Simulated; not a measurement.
# How long does r²SCAN take for Cu8Te?

Cu8Te has 9 atoms, and is taken here as neutral and with spin multiplicity 3, which need not be its ground state. A run at the r²SCAN-D4/def2-SVP level (274 basis functions) took 89 s, on 4 threads of an Arm Neoverse V1, building on an earlier run. Every run below took under five minutes.

Neighbour distances: Cu–Te 2.63 Å, Cu–Cu 2.36 to 2.46 Å. Single points, run with an electronic-structure code. Settings: def2-SVP (274 functions); unrestricted; no search from other starts; core potential. Each one ran with 4 threads of an Arm Neoverse V1.
- PBE-D4: 35 s; energy −13388.68749 hartree
- r²SCAN-D4 (started from an earlier run): 89 s; energy −13390.66334 hartree

No cost ratio is given, since the runs differ in settings.

The r²SCAN-D4 run was launched with `dft run in.yaml --threads 4 --pin off --events-out ev --progress --plain --max-ram 6963MiB`.

Times are wall-clock times, each measured once on a shared host, where other jobs can slow it. The program was a development build of December 2026, and later builds may differ in speed. Results belong to these settings; their convergence is not shown here.
